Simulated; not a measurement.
# B2Ge at 11 levels of theory: results, times and hardware

B2Ge has 3 atoms, and is taken here with a charge of +1 and with spin multiplicity 2. A run at the CCSDT(Q)/cc-pVTZ level (103 basis functions) needed 34 s, on one NVIDIA H100 GPU and 2 threads of an AMD EPYC 7R13 (Zen 3).

Neighbour distances: B–Ge 2.00 Å, B–B 1.51 Å. Single points, computed with an electronic-structure code.

| Method | Basis | Energy (hartree) | Correlation energy (hartree) | Wall time | Hardware | Notes |
| --- | --- | --- | --- | --- | --- | --- |
| PBE | cc-pVTZ (103 functions) | −2125.84652 | – | 7.0 s | 1 × NVIDIA H100 + 2 threads, AMD EPYC 7R13 (Zen 3) | unrestricted |
| r²SCAN | cc-pVTZ (103 functions) | −2126.18819 | – | 9.5 s | 1 × NVIDIA H100 + 2 threads, AMD EPYC 7R13 (Zen 3) | unrestricted; also forces |
| HF | cc-pVTZ (103 functions) | −2124.29272 | – | 26 s | 1 thread, AMD EPYC 7R13 (Zen 3) | unrestricted |
| B3LYP | cc-pVTZ (103 functions) | −2126.27798 | – | 7.0 s | 1 × NVIDIA H100 + 2 threads, AMD EPYC 7R13 (Zen 3) | unrestricted |
| r²SCANh | cc-pVTZ (103 functions) | −2126.17574 | – | 8.0 s | 1 × NVIDIA H100 + 2 threads, AMD EPYC 7R13 (Zen 3) | unrestricted |
| ωB97M-V | cc-pVTZ (103 functions) | −2126.09212 | – | 11 s | 1 × NVIDIA H100 + 2 threads, AMD EPYC 7R13 (Zen 3) | unrestricted; also forces |
| B2PLYP | cc-pVTZ (103 functions) | −2125.76703 | – | 9.0 s | 1 × NVIDIA H100 + 2 threads, AMD EPYC 7R13 (Zen 3) | 16 frozen orbitals; unrestricted |
| RPA@PBE | cc-pVTZ (103 functions) | −2124.68972 | −0.45960 | 18 s | 1 × NVIDIA H100 + 2 threads, AMD EPYC 7R13 (Zen 3) | 16 frozen orbitals; unrestricted |
| CCSD(T) | cc-pVTZ (103 functions) | −2124.56637 | −0.30255 | 17 s | 1 × NVIDIA H100 + 2 threads, AMD EPYC 7R13 (Zen 3) | 16 frozen orbitals; restricted open-shell; also forces |
| CCSD(T) | def2-QZVPP (203 functions) | −2124.58289 | −0.31383 | 56 min | 1 thread, Arm Neoverse V2 | 16 frozen orbitals; restricted open-shell |
| CCSDT(Q) | cc-pVTZ (103 functions) | −2124.56946 | −0.30565 | 34 s | 1 × NVIDIA H100 + 2 threads, AMD EPYC 7R13 (Zen 3) | 16 frozen orbitals; restricted open-shell |
| CCSDTQ | cc-pVDZ (55 functions) | −2124.45389 | −0.26873 | 64 s | 1 × NVIDIA H100 + 2 threads, AMD EPYC 7R13 (Zen 3) | 16 frozen orbitals; restricted open-shell |

No ratio to PBE/cc-pVTZ is drawn for the higher levels, because of different hardware or settings or searches for a lower state. ⟨S²⟩ of the unrestricted determinant reaches 2.16, against 0.75 for a pure spin state. CCSDT(Q)/cc-pVTZ lies 3.09 millihartree below CCSD(T)/cc-pVTZ. The T1 diagnostic reaches 0.078, so coupled cluster is less dependable here than usual.

The CCSDT(Q)/cc-pVTZ run was launched with `dft run in.yaml --threads 2 --pin off --events-out ev --progress --plain --max-ram 24576MiB --backend cuda --devices 0, --max-vram 18GiB`.

Times are wall-clock times, each measured once on a host shared with other jobs, which makes it rough. Other jobs may have used the GPU too. The program was a development build of December 2026, and later builds may differ in speed. Unless noted, its times include a search for a lower state from other starts. The results hold for the settings shown, and need not be converged.
